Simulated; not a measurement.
# The cost of calculations on Li7Sn2

Li7Sn2 has 9 atoms, and is taken here with a charge of −1 and with spin multiplicity 3, which need not be its ground state. A run at the PBE0-D4/def2-TZVPD level (231 basis functions) took 45 s, on 4 threads of an Arm Neoverse N1.

Neighbour distances: Sn–Sn 3.13 Å, Li–Sn 2.69 to 2.82 Å, Li–Li 2.75 to 3.08 Å. Single points, run with an electronic-structure code. Settings: def2-TZVPD (231 functions); unrestricted; no search from other starts; core potential. Each one ran with 4 threads of an Arm Neoverse N1.
- PBE-D4 (started from an earlier run): 34 s; energy −481.27005 hartree
- r²SCAN-D4 (started from an earlier run): 92 s; energy −481.55107 hartree
- PBE0-D4: 45 s; energy −481.31128 hartree

No ratio to PBE-D4 is drawn for r²SCAN-D4 or PBE0-D4, because of different settings or a start from an earlier run. The highest filled level lies above zero in at least one run, where the extra charge is then held only by the finite basis.

The PBE0-D4 run was launched with `dft run in.yaml --threads 4 --pin off --events-out ev --progress --plain --max-ram 8704MiB`.

Times are wall-clock times, each measured once on a shared host, where other jobs can slow it. The times of the program are those of a development build of December 2026. Results belong to these settings; their convergence is not shown here.
